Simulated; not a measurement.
# The cost of calculations on C3H6Na

C3H6Na has 10 atoms, and is taken here with a charge of +1 and with spin multiplicity 1. A run at the r²SCAN-D4/def2-SVP level (87 basis functions) needed 1.3 s, on 2 threads of an Arm Neoverse V1. Every run below took under ten seconds.

Neighbour distances: C–C 1.20 Å, C–H 1.06 to 1.09 Å. No bond of normal length joins C2H2, CH4 and Na, which come within 2.96 Å. Single points, run with an electronic-structure code. Each run used 2 threads of an Arm Neoverse V1.

| Method | Basis | Energy (hartree) | Wall time | Notes |
| --- | --- | --- | --- | --- |
| r²SCAN-D4 | def2-SVP (87 functions) | −279.69171 | 1.3 s | no search from other starts |
| HF | STO-3G (30 functions) | −275.37969 | 0.10 s |  |

No ratio is drawn from the two times, since the runs differ in settings.

The r²SCAN-D4/def2-SVP run was launched with `dft run input.yaml --threads 2 --pin off --max-ram 4350MiB --events-out events.jsonl --progress --plain --runs-dir runs`.

Each time is the wall time of a single run on a shared host, where other jobs can slow it. The times of the program are those of a development build of December 2026. Unless noted, its times include a search for a lower state from other starts. Results belong to these settings; their convergence is not shown here.
